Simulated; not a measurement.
# Timings for C5H3FN2O: r²SCAN, CCSD(T) and more

C5H3FN2O (SMILES O=Cc1nccnc1F) has 12 atoms, and is taken here as neutral and with spin multiplicity 1. A run at the CCSD(T)/def2-SVP level (141 basis functions) took 1.7 min, on 2 threads of an Intel Xeon at 2.5 GHz (Skylake/Cascade Lake). Every run below took under five minutes.

Neighbour distances include: C–F 1.32 Å, C–O 1.20 Å, C–N 1.31 to 1.34 Å, C–C 1.40 to 1.49 Å. Single points, run with an electronic-structure code. Hardware for each run: 2 threads of an Intel Xeon at 2.5 GHz (Skylake/Cascade Lake).
- MP2 (def2-TZVPP, 321 functions; 9 frozen orbitals): 40 s; energy −476.07179 hartree, correlation energy −1.62869 hartree
- CCSD(T) (def2-SVP, 141 functions; 9 frozen orbitals): 1.7 min; energy −475.28029 hartree, correlation energy −1.39122 hartree

No ratio is drawn from the two times, since the runs differ in settings.

Another geometry was used too. Neighbour distances include: C–F 1.32 Å, C–O 1.20 Å, C–N 1.32 to 1.33 Å, C–C 1.39 to 1.48 Å. Single point, computed with an electronic-structure code. Settings: def2-SVP (141 functions); no search from other starts. r²SCAN-D4 took 6.0 s on 2 threads of an Intel Xeon at 2.5 GHz (Skylake/Cascade Lake). Result: energy −476.27920 hartree, HOMO–LUMO gap 2.85 eV.

The CCSD(T)/def2-SVP run was launched with `dft run input.yaml --threads 2 --pin off --max-ram 5220MiB --events-out events.jsonl --progress --plain --runs-dir runs`.

Each time is the wall time of a single run on a host shared with other jobs, which makes it rough. The times of the program are those of a development build of December 2026. Unless noted, its times include a search for a lower state from other starts. Results belong to these settings; their convergence is not shown here.
